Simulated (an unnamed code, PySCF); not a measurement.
# C2H11Ge2N at 4 levels of theory: results, times and hardware

C2H11Ge2N (SMILES C[NH][GeH2][CH2][GeH3]) has 16 atoms, and is taken here as neutral and with spin multiplicity 1. A run at the CCSD(T)/def2-SVP level (161 basis functions) took 70 s in the unnamed code, on 4 threads of an Arm Neoverse V1.

Neighbour distances include: Ge–N 1.85 Å, Ge–C 1.97 to 1.98 Å, C–N 1.45 Å, Ge–H 1.54 to 1.56 Å. Single points, run with the unnamed code. Each run used 4 threads of an Arm Neoverse V1.
- MP2 (def2-TZVPP, 343 functions; 21 frozen orbitals): 14 s; energy −4288.47072 hartree, correlation energy −1.09945 hartree
- CCSD(T) (def2-SVP, 161 functions; 21 frozen orbitals): 70 s; energy −4287.70483 hartree, correlation energy −1.01482 hartree

No ratio is drawn from the two times, since the runs differ in settings.

Another geometry was used too. Neighbour distances include: Ge–N 1.84 Å, Ge–C 1.95 to 1.96 Å, C–N 1.44 Å, Ge–H 1.54 to 1.55 Å. TDDFT calculation with polarisability, computed with PySCF 2.14.0 (with in-house routines). Settings: def2-SVPD (224 functions); density fitting; continuum solvent, acetonitrile; CAM-B3LYP (6 singlets). Result: lowest singlet excitation 5.90 eV, HOMO–LUMO gap 8.93 eV.

Another geometry was used too. Neighbour distances include: Ge–N 1.82 Å, Ge–C 1.96 to 1.97 Å, C–N 1.45 Å, Ge–H 1.49 to 1.53 Å. Single point, run with the unnamed code. Settings: def2-SVP (161 functions); no search from other starts. r²SCAN-D4 took 2.8 s on 4 threads of an Arm Neoverse V1. Result: energy −4290.85906 hartree.

The CCSD(T)/def2-SVP run was launched with `dft run input.yaml --threads 4 --pin off --max-ram 7830MiB --events-out events.jsonl --progress --plain --runs-dir runs`.

Each time is the wall time of a single run on a host shared with other jobs, which makes it rough. The unnamed code was a development build of December 2026, and later builds may differ in speed. Unless noted, its times include a search for a lower state from other starts. Results belong to these settings; their convergence is not shown here.
